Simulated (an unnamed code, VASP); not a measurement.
# What PBE and G₀W₀@PBE cost for ZnSnN2

The system is a crystal of composition ZnSnN2. A run at the G₀W₀@PBE level (4 atoms, 4×4×4 k mesh) finished in 13 min in VASP, with 1 MPI rank on an Intel Xeon.

Cell: 4 atoms, space group R-3m, edges of 5.465 Å, angles of 33.7°, 11.19 Å³ per atom. Single points, run with VASP 6.6.1. Settings: no spin polarisation.

| Method | Basis | k mesh | Gap (eV) | Pressure (GPa) | Largest force (eV/Å) | Wall time | Hardware | Notes |
| --- | --- | --- | --- | --- | --- | --- | --- | --- |
| PBE | PAW (N, Sn_d, Zn), 520 eV | 10×10×10 | 0.73 | 6.9 | 0.187 | 10 min | 1 MPI rank, AMD EPYC 7R13 (Zen 3) | also forces and stress |
| r²SCAN | PAW (N, Sn_d, Zn), 520 eV | 10×10×10 | 1.22 | 0.9 | 0.013 | 71 min | 1 MPI rank, AMD EPYC 7R13 (Zen 3) | also forces and stress |
| G₀W₀@PBE | PAW (N_GW, Sn_d_GW, Zn_GW), 500 eV | 4×4×4 | 1.48 | – | – | 13 min | 1 MPI rank, Intel Xeon | 77 bands; screening to 150 eV; PRECFOCK = Fast |
| G₀W₀@PBEsol | PAW (N_GW, Sn_d_GW, Zn_GW), 500 eV | 2×2×2 | 1.13 | – | – | 68 s | 1 MPI rank, AMD EPYC (Zen 5) | 77 bands; screening to 200 eV; PRECFOCK = Fast |
| G₀W₀@r²SCAN | PAW (N_GW, Sn_d_GW, Zn_GW), 500 eV | 4×4×4 | 1.84 | – | – | 17 min | 1 MPI rank, AMD EPYC (Zen 5) | 77 bands; screening to 150 eV; PRECFOCK = Fast |

No ratio to PBE is drawn for the higher levels, because of different hardware or settings or possibly different loads on the hosts. The gap is 0.49 eV wider with r²SCAN than with PBE. The 1.48 eV of G₀W₀@PBE is a quasiparticle gap; its starting point has 0.80 eV. The time of r²SCAN includes a first step with PBE, which took 11 min. Of the 17 min for G₀W₀@r²SCAN, the GW step itself took 12 min. A busy host probably lengthened the run of r²SCAN.

The cell is the same as above. Single points with forces and stress, run with the unnamed code. Settings: no spin polarisation.

| Method | Basis | k mesh | Gap (eV) | Pressure (GPa) | Largest force (eV/Å) | Notes |
| --- | --- | --- | --- | --- | --- | --- |
| PBE | PAW, 420 eV | 10×10×10 | 0.74 | 6.5 | 0.190 | also bands on a path and fields on a grid |
| r²SCAN | PAW, 500 eV | 6×6×6 | 1.23 | 0.0 | 0.010 |  |
| HF | PAW, 420 eV | 6×6×6 | 9.43 | −2.5 | 1.155 | also bands on a path |
| PBE0 | PAW, 420 eV | 6×6×6 | 2.62 | −1.9 | 0.246 | also bands on a path |

The starting cell is the same as above. Relaxation of cell and atoms, computed with the unnamed code. Settings: plane waves to 420 eV with PAW; a 6×6×6 k mesh; no spin polarisation. HSE06 result: relaxed volume 11.12 Å³/atom, gap 2.05 eV.

Starting cell: 4 atoms, space group R-3m, edges of 5.531 Å, angles of 33.7°, 11.58 Å³ per atom. Relaxations of cell and atoms, run with VASP 6.6.1. Settings: plane waves to 600 eV with PAW (N, Sn_d, Zn); an 8×8×8 k mesh; no spin polarisation.

| Method | Relaxed volume (Å³/atom) | Gap (eV) | Wall time | Hardware |
| --- | --- | --- | --- | --- |
| PBEsol | 11.16 | 0.68 | 15 min | 1 MPI rank, AMD EPYC (Zen 5) |
| r²SCAN | 11.24 | 1.20 | 39 min | 1 MPI rank, Intel Xeon |

No cost ratio is given, since the runs differ in hardware. The cell relaxes to 11.24 Å³ per atom with r²SCAN, against 11.16 with PBEsol. The time of r²SCAN includes a first step with PBE, which took 2.3 min.

Each step of the G₀W₀@PBE run was launched with `mpirun -np 1 vasp_std > vasp.out`.

Times are wall-clock times, each measured once on a shared host, where other jobs can slow it. The unnamed code was a development build of December 2026. Gaps are read on the k mesh, which can miss the band edges. The 2×2×2 mesh is coarse, and a denser one would cost more. Results belong to these settings; their convergence is not shown here.
